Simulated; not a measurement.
# The cost of calculations on C4H9F4HfNO2

C4H9F4HfNO2 has 21 atoms, and is taken here as neutral and with spin multiplicity 1. A run at the CCSD(T)/def2-TZVPP level (523 basis functions) finished in 2.7 min, on one NVIDIA H100 GPU and 4 threads of an AMD EPYC 7R13 (Zen 3). Every run below took under five minutes.

Neighbour distances include: Hf–F 1.93 Å, Hf–O 1.92 to 1.95 Å, Hf–N 2.02 Å, Hf–C 3.01 to 3.11 Å. Single points, run with an electronic-structure code. Settings: core potential. Each run used one NVIDIA H100 GPU and 4 threads of an AMD EPYC 7R13 (Zen 3).

| Method | Basis | Energy (hartree) | Correlation energy (hartree) | HOMO–LUMO gap (eV) | Dipole (D) | Wall time | Notes |
| --- | --- | --- | --- | --- | --- | --- | --- |
| LDA | def2-TZVPP (523 functions) | −805.43225 | – | 4.36 | – | 3.2 s |  |
| BLYP-D4 | def2-TZVPP (523 functions) | −810.90280 | – | 4.35 | – | 3.8 s |  |
| B97M-V | def2-TZVPP (523 functions) | −810.84750 | – | 4.82 | – | 6.0 s |  |
| r²SCAN-D4 | def2-TZVPP (523 functions) | −810.70930 | – | 5.13 | 0.93 | 5.5 s | also forces |
| CAM-B3LYP-D4 | def2-TZVPP (523 functions) | −810.77136 | – | 8.49 | – | 4.1 s |  |
| HSE06-D4 | def2-TZVPP (523 functions) | −810.20774 | – | 5.71 | – | 4.7 s |  |
| PBE0-D4 | def2-TZVPP (523 functions) | −810.24426 | – | 6.46 | – | 3.5 s |  |
| PBE-QIDH | def2-TZVPP (523 functions) | −810.05658 | – | – | – | 5.5 s | 11 frozen orbitals |
| MP2 | def2-QZVPP (978 functions) | −809.67630 | −2.92049 | – | – | 11 s | 11 frozen orbitals |
| RPA@PBE | def2-TZVPP (523 functions) | −810.65275 | −4.09690 | – | – | 6.0 s | 11 frozen orbitals |
| CCSD(T) | def2-TZVPP (523 functions) | −809.53093 | −2.80975 | – | – | 2.7 min | 11 frozen orbitals |

No ratio to LDA/def2-TZVPP is drawn for the higher levels, because of different settings or a GPU on a shared host. A busy host probably lengthened the runs of CAM-B3LYP-D4/def2-TZVPP and HSE06-D4/def2-TZVPP.

The CCSD(T)/def2-TZVPP run was launched with `dft run in.yaml --threads 4 --pin off --events-out ev --progress --plain --max-ram 46080MiB --backend cuda --devices 0, --max-vram 37GiB`.

Each time is the wall time of a single run on a shared host, where other jobs can slow it. Other jobs may have used the GPU too. The program was a development build of December 2026, and later builds may differ in speed. Unless noted, its times include a search for a lower state from other starts. Results belong to these settings; their convergence is not shown here.
